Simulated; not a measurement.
The cost of calculations on CH3AlCl2O

CH3AlCl2O has 8 atoms, and is taken here as neutral and with spin multiplicity 3, which need not be its ground state. A run at the PBE0-D4/def2-TZVP level (191 basis functions) took 14 s, on 4 threads of an Arm Neoverse V2.

Neighbour distances: Al–Cl 2.08 to 2.09 Å, Al–O 1.68 Å, C–O 1.40 Å, C–H 1.10 to 1.11 Å. Single points, computed with an electronic-structure code. Settings: def2-TZVP (191 functions); unrestricted; no search from other starts. Hardware for each run: 4 threads of an Arm Neoverse V2.

Method     Energy (hartree)  Wall time  Notes
PBE-D4     −1277.39092       8.0 s      started from an earlier run
r²SCAN-D4  −1277.87761       17 s       started from an earlier run
PBE0-D4    −1277.47014       14 s

No ratio to PBE-D4 is drawn for r²SCAN-D4 or PBE0-D4, because of different settings or a start from an earlier run.

The PBE0-D4 run was launched with:
    dft run in.yaml --threads 4 --pin off --events-out ev --progress --plain --max-ram 3916MiB

Times are wall-clock times, each measured once on a shared host, where other jobs can slow it. The program was a development build of December 2026, and later builds may differ in speed. Results belong to these settings; their convergence is not shown here.
